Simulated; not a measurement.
# How long does r²SCAN take for TaRu34?

The system is a supercell of composition TaRu34. A run at the r²SCAN level (35 atoms, 2×2×2 k mesh) needed 9.6 s, on one NVIDIA H100 GPU and 2 threads of an AMD EPYC 7R13 (Zen 3). Every run below took under a minute.

Cell: 35 atoms, edges of 8.168, 8.168 and 8.574 Å, angles of 90°, 90° and 120°, 14.15 Å³ per atom. Single points with forces, computed with an electronic-structure code. Settings: a 2×2×2 k mesh; no spin polarisation. Hardware for each run: one NVIDIA H100 GPU and 2 threads of an AMD EPYC 7R13 (Zen 3).

| Method | Basis | Gap (eV) | Largest force (eV/Å) | Wall time |
| --- | --- | --- | --- | --- |
| LDA | PAW (an earlier set), 420 eV | none | 0.234 | 11 s |
| PBEsol | PAW (an earlier set), 420 eV | none | 0.153 | 7.9 s |
| r²SCAN | PAW (an earlier set), 500 eV | none | 0.113 | 9.6 s |

No ratio to LDA is drawn for r²SCAN, since the runs differ in settings.

Times are wall-clock times, each measured once on a shared host, where other jobs can slow it. Other jobs may have used the GPU too. The program was a development build of December 2026, and later builds may differ in speed. Results belong to these settings; their convergence is not shown here.
